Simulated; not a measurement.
# The cost of calculations on ScGa3N2

The system is a crystal of composition ScGa3N2. A run at the r²SCAN level (12 atoms, 12×12×2 k mesh) finished in 30 s, on 1 thread of an Intel Xeon 6975P-C (Granite Rapids). Every run below took under a minute.

Cell: 12 atoms, space group P6_3/mmc, edges of 3.185, 3.185 and 18.220 Å, angles of 90°, 90° and 120°, 13.34 Å³ per atom. Single points with forces and stress, computed with an electronic-structure code. Settings: no spin polarisation. Each one ran with 1 thread of an Intel Xeon 6975P-C (Granite Rapids).

| Method | Basis | k mesh | Gap (eV) | Pressure (GPa) | Largest force (eV/Å) | Wall time |
| --- | --- | --- | --- | --- | --- | --- |
| PBE | PAW, 420 eV | 6×6×2 | none | 0.8 | 0.293 | 5.1 s |
| r²SCAN | PAW, 500 eV | 12×12×2 | none | −4.1 | 0.091 | 30 s |

No cost ratio is given, since the runs differ in settings.

The r²SCAN run was launched with `dft run input.yaml --threads 1 --pin off --max-ram 2560MiB --backend cpu --events-out ev --progress --plain --runs-dir out`.

Each time is the wall time of a single run on a shared host, where other jobs can slow it. The times of the program are those of a development build of December 2026. The results hold for the settings shown, and need not be converged.
